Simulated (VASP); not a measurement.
# Timings for CaMnF6: PBEsol and r²SCAN

The system is a crystal of composition CaMnF6. A run at the r²SCAN+U level (16 atoms, 3×6×6 k mesh) took 1.8 h in VASP, with 4 MPI ranks on an Intel Xeon Platinum 8124M (Skylake/Cascade Lake).

Starting cell: 8 atoms, space group R-3, edges of 5.568 Å, angles of 56.1°, 13.90 Å³ per atom. Relaxation of cell and atoms, computed with VASP 6.6.1. Further output: populations. Settings: plane waves to 600 eV with PAW (Ca_sv, F, Mn_pv); a 6×6×6 k mesh; spin-polarised. PBEsol took 52 min with 4 MPI ranks on an Intel Xeon Platinum 8259CL (Cascade Lake). Result: relaxed volume 14.12 Å³/atom, gap 2.39 eV, net moment 3.00 μB.

Another cell: 16 atoms, space group R-3, edges of 11.137, 9.826 and 9.826 Å, angles of 30.9°, 28.1° and 28.1°, 13.90 Å³ per atom. Single point with forces, stress and populations, computed with VASP 6.6.1. Settings: plane waves to 520 eV with PAW (Ca_sv, F, Mn_pv); a 3×6×6 k mesh; spin-polarised. r²SCAN+U (U = 2.6 eV on Mn) took 1.8 h with 4 MPI ranks on an Intel Xeon Platinum 8124M (Skylake/Cascade Lake). Result: gap 4.04 eV, pressure 0.7 GPa, largest force 0.143 eV/Å.

The time of r²SCAN+U includes a first step with PBE, which took 34 min.

Each step of the r²SCAN+U run was launched with `mpirun -np 4 vasp_std > vasp.out`.

Times are wall-clock times, each measured once on a shared host, where other jobs can slow it. Gaps are read on the k mesh, which can miss the band edges. Results belong to these settings; their convergence is not shown here.
